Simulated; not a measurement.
What PBE and PBE0 cost for VP2H6Br2

VP2H6Br2 has 11 atoms, and is taken here with a charge of +1 and with spin multiplicity 3, which need not be its ground state. A run at the PBE0-D4/def2-TZVP level (251 basis functions) needed 16 s, on 4 threads of an Intel Xeon 6975P-C (Granite Rapids).

Neighbour distances: V–Br 2.40 to 2.46 Å, V–P 2.45 to 2.46 Å, P–H 1.42 Å. Single points, run with an electronic-structure code. Settings: def2-TZVP (251 functions); unrestricted; no search from other starts. Each run used 4 threads of an Intel Xeon 6975P-C (Granite Rapids).

Method     Energy (hartree)  Wall time  Notes
PBE-D4     −6777.20725       4.4 s      started from an earlier run
r²SCAN-D4  −6778.41304       12 s       started from an earlier run
PBE0-D4    −6777.45102       16 s

No ratio to PBE-D4 is drawn for r²SCAN-D4 or PBE0-D4, because of different settings or a start from an earlier run.

The PBE0-D4 run was launched with:
    dft run in.yaml --threads 4 --pin off --events-out ev --progress --plain --max-ram 8704MiB

Each time is the wall time of a single run on a shared host, where other jobs can slow it. The program was a development build of December 2026, and later builds may differ in speed. The results hold for the settings shown, and need not be converged.
